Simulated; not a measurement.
# How long does B3LYP take for Na2Cl?

Na2Cl has 3 atoms, and is taken here with a charge of +1 and with spin multiplicity 1. A run at the B3LYP-D4/def2-SVPD level (63 basis functions) needed 5.5 s, on 1 thread of an Arm Neoverse V2. Every run below took under ten seconds.

Neighbour distances: Na–Cl 2.53 Å, Na–Na 4.03 Å. Single point with forces, run with an electronic-structure code. Settings: def2-SVPD (63 functions). B3LYP-D4 took 5.5 s on 1 thread of an Arm Neoverse V2. Result: energy −784.40641 hartree.

Another geometry was used too. Neighbour distances: Na–Cl 2.14 Å, Na–Na 2.66 Å. Single point with forces, computed with an electronic-structure code. Settings: def2-SVPD (63 functions). PBE-D4 took 1.8 s on 1 thread of an Arm Neoverse V2. Result: energy −783.89615 hartree.

The B3LYP-D4 run was launched with `dft run input.yaml --threads 1 --pin off --max-ram 2560MiB --backend cpu --events-out ev --progress --plain --runs-dir out`.

Each time is the wall time of a single run on a shared host, where other jobs can slow it. The times of the program are those of a development build of December 2026. Unless noted, its times include a search for a lower state from other starts. The results hold for the settings shown, and need not be converged.
